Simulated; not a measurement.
# C2H6CaSn at 3 levels of theory: results, times and hardware

C2H6CaSn has 10 atoms, and is taken here as neutral and with spin multiplicity 1. A run at the CCSD(T)/def2-SVP level (108 basis functions) finished in 17 s, on 2 threads of an Arm Neoverse V1.

Neighbour distances include: Ca–Sn 3.08 Å, Ca–C 2.30 to 2.62 Å, C–C 1.35 Å, Sn–H 1.86 to 1.87 Å. Single points, computed with an electronic-structure code. Settings: core potential. Hardware for each run: 2 threads of an Arm Neoverse V1.

| Method | Basis | Energy (hartree) | Correlation energy (hartree) | HOMO–LUMO gap (eV) | Dipole (D) | Wall time | Notes |
| --- | --- | --- | --- | --- | --- | --- | --- |
| PBE0 | def2-TZVPD (220 functions) | −971.43354 | – | 4.96 | 0.73 | 11 s | also forces |
| MP2 | def2-TZVPP (232 functions) | −970.21826 | −0.88447 | – | – | 7.8 s | 11 frozen orbitals |
| CCSD(T) | def2-SVP (108 functions) | −969.74691 | −0.59565 | – | – | 17 s | 11 frozen orbitals |

No ratio to PBE0/def2-TZVPD is drawn for MP2/def2-TZVPP or CCSD(T)/def2-SVP, since the runs differ in settings.

The CCSD(T)/def2-SVP run was launched with `dft run input.yaml --threads 2 --pin off --max-ram 4350MiB --events-out events.jsonl --progress --plain --runs-dir runs`.

Each time is the wall time of a single run on a shared host, where other jobs can slow it. The times of the program are those of a development build of December 2026. Unless noted, its times include a search for a lower state from other starts. Results belong to these settings; their convergence is not shown here.
